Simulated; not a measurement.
# Pd4: results and run times by method

Pd4 has 4 atoms, and is taken here as neutral and with spin multiplicity 1. A run at the MP2/def2-TZVP level (160 basis functions) took 21 s, on 4 threads of an Arm Neoverse V1, building on an earlier run. Every run below took under a minute.

Neighbour distances: Pd–Pd 2.52 to 2.72 Å. Single points, run with an electronic-structure code. Settings: def2-TZVP (160 functions); no search from other starts; core potential. Each one ran with 4 threads of an Arm Neoverse V1.

| Method | Energy (hartree) | Correlation energy (hartree) | HOMO–LUMO gap (eV) | Wall time | Notes |
| --- | --- | --- | --- | --- | --- |
| LDA | −510.83059 | – | – | 1.4 s | started from an earlier run |
| PBE-D4 | −511.78004 | – | – | 2.5 s | started from an earlier run |
| B97M-V | −511.61993 | – | 0.01 | 11 s | started from an earlier run |
| r²SCAN-D4 | −511.84884 | – | – | 6.0 s | started from an earlier run |
| HF | −508.05189 | – | 6.81 | 6.5 s | started from an earlier run |
| B3LYP-D4 | −511.84017 | – | 1.28 | 4.3 s | started from an earlier run |
| PBE0-D4 | −511.60372 | – | – | 5.5 s | scalar-relativistic; also forces |
| r²SCAN0-D4 | −511.61222 | – | 1.71 | 7.0 s | started from an earlier run |
| MP2 | −510.03060 | −1.97872 | – | 21 s | no frozen orbitals; started from an earlier run |

No ratio to PBE-D4 is drawn for the higher levels, because of different settings or a start from an earlier run.

The MP2 run was launched with `dft run in.yaml --threads 4 --pin off --events-out ev --progress --plain --max-ram 3916MiB`.

Each time is the wall time of a single run on a host shared with other jobs, which makes it rough. The times of the program are those of a development build of December 2026. Results belong to these settings; their convergence is not shown here.
